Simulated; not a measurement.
# How long does r²SCAN take for GaNH3OF?

GaNH3OF has 7 atoms, and is taken here as neutral and with spin multiplicity 1. A run at the r²SCAN-D4/def2-SVP level (89 basis functions) took 0.93 s, on 2 threads of an Intel Xeon Platinum 8488C (Sapphire Rapids). Every run below took under ten seconds.

Neighbour distances include: Ga–F 1.78 Å, Ga–O 2.23 Å, Ga–N 1.76 Å, O–H 0.96 to 0.97 Å. Single points, computed with an electronic-structure code. Each run used 2 threads of an Intel Xeon Platinum 8488C (Sapphire Rapids).
- r²SCAN-D4 (def2-SVP, 89 functions; no search from other starts): 0.93 s; energy −2155.92880 hartree
- HF (STO-3G, 36 functions): 0.18 s; energy −2128.15765 hartree

No ratio is drawn from the two times, since the runs differ in settings.

The r²SCAN-D4/def2-SVP run was launched with `dft run input.yaml --threads 2 --pin off --max-ram 4350MiB --events-out events.jsonl --progress --plain --runs-dir runs`.

Times are wall-clock times, each measured once on a host shared with other jobs, which makes it rough. The times of the program are those of a development build of December 2026. Unless noted, its times include a search for a lower state from other starts. Results belong to these settings; their convergence is not shown here.
